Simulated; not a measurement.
# What PBE and CCSD(T) cost for C3H6GeO

C3H6GeO (SMILES CO[C]1=[CH][GeH2]1) has 11 atoms, and is taken here as neutral and with spin multiplicity 1. A run at the CCSD(T)/def2-TZVPP level (256 basis functions) needed 4.5 min, on 4 threads of an Arm Neoverse V1. Every run below took under five minutes.

Neighbour distances include: Ge–C 1.91 Å, C–O 1.33 to 1.42 Å, C–C 1.33 Å, Ge–H 1.54 Å. Single points, run with an electronic-structure code. Each run used 4 threads of an Arm Neoverse V1.

| Method | Basis | Energy (hartree) | Correlation energy (hartree) | HOMO–LUMO gap (eV) | Dipole (D) | Wall time | Notes |
| --- | --- | --- | --- | --- | --- | --- | --- |
| PBE-D4 | def2-TZVPP (256 functions) | −2269.58429 | – | 5.03 | 1.44 | 2.8 s | also forces |
| r²SCAN-D4 | def2-TZVPP (256 functions) | −2270.01146 | – | 5.45 | 1.46 | 6.0 s | also forces |
| PBE0-D4 | def2-TZVPP (256 functions) | −2269.64717 | – | 7.00 | – | 3.4 s |  |
| ωB97M-V | def2-TZVPP (256 functions) | −2269.92791 | – | 10.96 | 1.48 | 13 s | also forces |
| ωB97X-V | def2-TZVPP (256 functions) | −2269.87493 | – | 11.24 | – | 9.0 s |  |
| B2PLYP | def2-TZVPP (256 functions) | −2269.59966 | – | – | – | 7.0 s | 13 frozen orbitals |
| MP2 | def2-QZVPP (497 functions) | −2268.63353 | −1.29287 | – | – | 30 s | 13 frozen orbitals |
| CCSD(T) | def2-TZVPP (256 functions) | −2268.34023 | −1.05028 | – | – | 4.5 min | 13 frozen orbitals |

At the same numerical settings on the same kind of machine, r²SCAN-D4/def2-TZVPP took about 2.2 times as long as PBE-D4/def2-TZVPP, and ωB97M-V/def2-TZVPP about 4.7 times. No ratio to PBE-D4/def2-TZVPP is drawn for the other higher levels, since the runs differ in settings.

The CCSD(T)/def2-TZVPP run was launched with `dft run in.yaml --threads 4 --pin off --events-out ev --progress --plain --max-ram 10444MiB`.

Times are wall-clock times, each measured once on a shared host, where other jobs can slow it. The program was a development build of December 2026, and later builds may differ in speed. Unless noted, its times include a search for a lower state from other starts. Results belong to these settings; their convergence is not shown here.
